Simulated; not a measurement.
How long does CCSD(T) take for B2SiNH6Cl?

B2SiNH6Cl (SMILES B[SiH](Cl)BN) has 11 atoms, and is taken here as neutral and with spin multiplicity 1. A run at the CCSD(T)/def2-TZVPP level (261 basis functions) needed 72 s, on 4 threads of an Intel Xeon at 2.8 GHz. Every run below took under five minutes.

Neighbour distances include: Si–Cl 2.09 Å, B–Si 1.99 to 2.02 Å, B–N 1.38 Å, Si–H 1.49 Å. Single points, run with an electronic-structure code. Hardware for each run: 4 threads of an Intel Xeon at 2.8 GHz.

Method     Basis                       Energy (hartree)  Correlation energy (hartree)  HOMO–LUMO gap (eV)  Dipole (D)  Wall time  Notes
PBE-D4     def2-TZVPP (261 functions)  −857.37584        –                             3.01                2.24        2.3 s      also forces
r²SCAN-D4  def2-TZVPP (261 functions)  −857.74371        –                             3.55                2.20        3.7 s      also forces
B3LYP-D4   def2-TZVPP (261 functions)  −857.93368        –                             4.75                2.12        4.3 s      also forces
PBE0-D4    def2-TZVPP (261 functions)  −857.46174        –                             5.13                –           2.7 s
ωB97X-V    def2-TZVPP (261 functions)  −857.72670        –                             9.61                –           6.5 s
B2PLYP     def2-TZVPP (261 functions)  −857.51621        –                             –                   –           4.5 s      13 frozen orbitals
MP2        def2-QZVPP (491 functions)  −856.67054        −0.77742                      –                   –           17 s       13 frozen orbitals
CCSD(T)    def2-TZVPP (261 functions)  −856.68191        −0.81539                      –                   –           72 s       13 frozen orbitals

On like hardware and at like settings, r²SCAN-D4/def2-TZVPP took about 1.6 times as long as PBE-D4/def2-TZVPP, and B3LYP-D4/def2-TZVPP about 1.9 times. No ratio to PBE-D4/def2-TZVPP is drawn for the other higher levels, since the runs differ in settings.

The CCSD(T)/def2-TZVPP run was launched with:
    dft run in.yaml --threads 4 --pin off --events-out ev --progress --plain --max-ram 10444MiB

Times are wall-clock times, each measured once on a host shared with other jobs, which makes it rough. The program was a development build of December 2026, and later builds may differ in speed. Unless noted, its times include a search for a lower state from other starts. Results belong to these settings; their convergence is not shown here.
